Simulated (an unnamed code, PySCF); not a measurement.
# The cost of calculations on C5H9BN2

C5H9BN2 (SMILES C#CC1CC1NBN) has 17 atoms, and is taken here as neutral and with spin multiplicity 1.

Neighbour distances include: C–N 1.42 Å, C–C 1.20 to 1.53 Å, B–N 1.40 to 1.41 Å, N–H 1.00 to 1.01 Å. Single points, computed with the unnamed code. Each one ran with 4 threads of an Arm Neoverse V1.
- r²SCAN-D4 (def2-SVP, 157 functions; no search from other starts): 2.3 s; energy −329.83810 hartree
- HF (STO-3G, 49 functions): 0.20 s; energy −324.07966 hartree

No ratio is drawn from the two times, since the runs differ in settings.

Another geometry was used too. Neighbour distances include: C–N 1.41 Å, C–C 1.20 to 1.52 Å, B–N 1.40 Å, N–H 1.00 to 1.01 Å. NMR calculation with field gradients and fields on a grid, computed with PySCF 2.14.0 (with in-house routines). Settings: pcSseg-1 (181 functions); density fitting; PBE0. Result: mean C shielding 140.9 ppm, mean H shielding 29.72 ppm, HOMO–LUMO gap 7.14 eV.

The r²SCAN-D4/def2-SVP run was launched with `dft run input.yaml --threads 4 --pin off --max-ram 7830MiB --events-out events.jsonl --progress --plain --runs-dir runs`.

Each time is the wall time of a single run on a host shared with other jobs, which makes it rough. The times of the unnamed code are those of a development build of December 2026. Unless noted, its times include a search for a lower state from other starts. Results belong to these settings; their convergence is not shown here.
